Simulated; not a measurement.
# Rb2SbBr6: results and run times by method

The system is a crystal of composition Rb2SbBr6. A run at the r²SCAN level (9 atoms, 4×4×4 k mesh) took 31 s, on 2 threads of an Arm Neoverse V2. Every run below took under a minute.

Cell: 9 atoms, space group Fm-3m, edges of 7.608 Å, angles of 60°, 34.59 Å³ per atom. Single points with forces and stress, computed with an electronic-structure code. Settings: a 4×4×4 k mesh; no spin polarisation.

| Method | Basis | Gap (eV) | Pressure (GPa) | Largest force (eV/Å) | Wall time | Hardware | Notes |
| --- | --- | --- | --- | --- | --- | --- | --- |
| PBE | PAW, 420 eV | none | 1.1 | 0.125 | 9.4 s | 1 thread, Arm Neoverse V1 |  |
| r²SCAN | PAW, 500 eV | none | 0.1 | 0.002 | 31 s | 2 threads, Arm Neoverse V2 | also Bader charges and fields on a grid |

No ratio is drawn from the two times, since the runs differ in hardware and settings.

Starting cell: 9 atoms, space group Fm-3m, edges of 7.778 Å, angles of 60°, 36.97 Å³ per atom. Relaxation of cell and atoms, run with an electronic-structure code. Settings: plane waves to 500 eV with PAW; a 4×4×4 k mesh; no spin polarisation. r²SCAN took 39 s on 2 threads of an Arm Neoverse V2. Result: relaxed volume 35.11 Å³/atom, no gap.

The r²SCAN (single point) run was launched with `dft run input.yaml --threads 2 --pin off --max-ram 4096MiB --backend cpu --events-out ev --progress --plain --runs-dir out`.

Each time is the wall time of a single run on a shared host, where other jobs can slow it. The program was a development build of December 2026, and later builds may differ in speed. The results hold for the settings shown, and need not be converged.
